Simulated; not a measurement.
Timings for BGeNF2: HF and r²SCAN

BGeNF2 has 5 atoms, and is taken here as neutral and with spin multiplicity 1. A run at the r²SCAN-D4/def2-SVP level (88 basis functions) needed 1.6 s, on 1 thread of an Intel Xeon 6975P-C (Granite Rapids).

Neighbour distances: Ge–N 1.62 Å, B–F 1.33 Å. No bond of normal length joins BF2 and GeN, which come within 2.63 Å. Single points, computed with an electronic-structure code. Each one ran with 1 thread of an Intel Xeon 6975P-C (Granite Rapids).

Method     Basis                    Energy (hartree)  HOMO–LUMO gap (eV)  Wall time  Notes
r²SCAN-D4  def2-SVP (88 functions)  −2355.54984       0.89                1.6 s      no search from other starts
HF         STO-3G (38 functions)    −2325.68573       –                   0.32 s

No cost ratio is given, since the runs differ in settings.

The r²SCAN-D4/def2-SVP run was launched with:
    dft run input.yaml --threads 1 --pin off --max-ram 2610MiB --events-out events.jsonl --progress --plain --runs-dir runs

Each time is the wall time of a single run on a host shared with other jobs, which makes it rough. The program was a development build of December 2026, and later builds may differ in speed. Unless noted, its times include a search for a lower state from other starts. Results belong to these settings; their convergence is not shown here.
